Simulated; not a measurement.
CH2NO: results and run times by method

CH2NO (SMILES C#N.[OH-]) has 5 atoms, and is taken here with a charge of −1 and with spin multiplicity 1. A run at the CCSD(T)/def2-TZVPPD level (148 basis functions) finished in 11 s, on 2 threads of an Intel Xeon Platinum 8488C (Sapphire Rapids). Every run below took under a minute.

Neighbour distances: C–N 1.22 Å, O–H 0.97 Å, C–H 1.12 Å. No bond of normal length joins HO and CHN, which come within 1.84 Å. Single points, computed with an electronic-structure code. Settings: def2-TZVPPD (148 functions). Hardware for each run: 2 threads of an Intel Xeon Platinum 8488C (Sapphire Rapids).

Method     Energy (hartree)  Correlation energy (hartree)  HOMO–LUMO gap (eV)  Wall time  Notes
PBE-D4     −169.14173        –                             –                   0.65 s
r²SCAN-D4  −169.23017        –                             –                   1.2 s
B3LYP-D4   −169.33132        –                             –                   0.95 s
PBE0-D4    −169.12434        –                             4.92                0.80 s
ωB97M-V    −169.26269        –                             –                   2.6 s
CCSD(T)    −169.00572        −0.67574                      –                   11 s       3 frozen orbitals

At the same numerical settings on the same kind of machine, ωB97M-V took about 2.1 times as long as r²SCAN-D4, and CCSD(T) about 8.4 times. No ratio to r²SCAN-D4 is drawn for B3LYP-D4 or PBE0-D4, because of a very short run.

The CCSD(T) run was launched with:
    dft run in.yaml --threads 2 --pin off --events-out ev --progress --plain --max-ram 5222MiB

Times are wall-clock times, each measured once on a shared host, where other jobs can slow it. The program was a development build of December 2026, and later builds may differ in speed. Unless noted, its times include a search for a lower state from other starts. The results hold for the settings shown, and need not be converged.
